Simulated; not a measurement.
# The cost of calculations on TaGaO4

The system is a crystal of composition TaGaO4. A relaxation of cell and atoms at the r²SCAN+rVV10 level (6 atoms, 6×6×6 k mesh) needed 73 s, on 2 threads of an Intel Xeon at 2.5 GHz (Skylake/Cascade Lake). Every run below took under ten minutes.

Starting cell: 6 atoms, space group P4/mmm, edges of 3.447, 3.447 and 4.884 Å, angles of 90°, 9.67 Å³ per atom. Relaxation of cell and atoms, run with an electronic-structure code. Settings: plane waves to 500 eV with PAW; a 6×6×6 k mesh; no spin polarisation. r²SCAN+rVV10 took 73 s on 2 threads of an Intel Xeon at 2.5 GHz (Skylake/Cascade Lake). Result: relaxed volume 9.61 Å³/atom, gap 0.48 eV.

Starting cell: 6 atoms, space group P1, edges of 3.443, 3.476 and 4.782 Å, angles of 90.2°, 88.5° and 90.6°, 9.53 Å³ per atom. Relaxation of cell and atoms, run with an electronic-structure code. Further output: fields on a grid. Settings: plane waves to 420 eV with PAW; a 6×6×4 k mesh; no spin polarisation. PBEsol took 5.4 min on 2 threads of an Intel Xeon at 2.5 GHz (Skylake/Cascade Lake). Result: relaxed volume 10.35 Å³/atom, gap 3.31 eV.

The r²SCAN+rVV10 run was launched with `dft run input.yaml --threads 2 --pin off --max-ram 2211MiB --backend cpu --events-out ev --progress --plain --runs-dir out`.

Times are wall-clock times, each measured once on a host shared with other jobs, which makes it rough. The program was a development build of December 2026, and later builds may differ in speed. Gaps are read on the k mesh, which can miss the band edges. The results hold for the settings shown, and need not be converged.
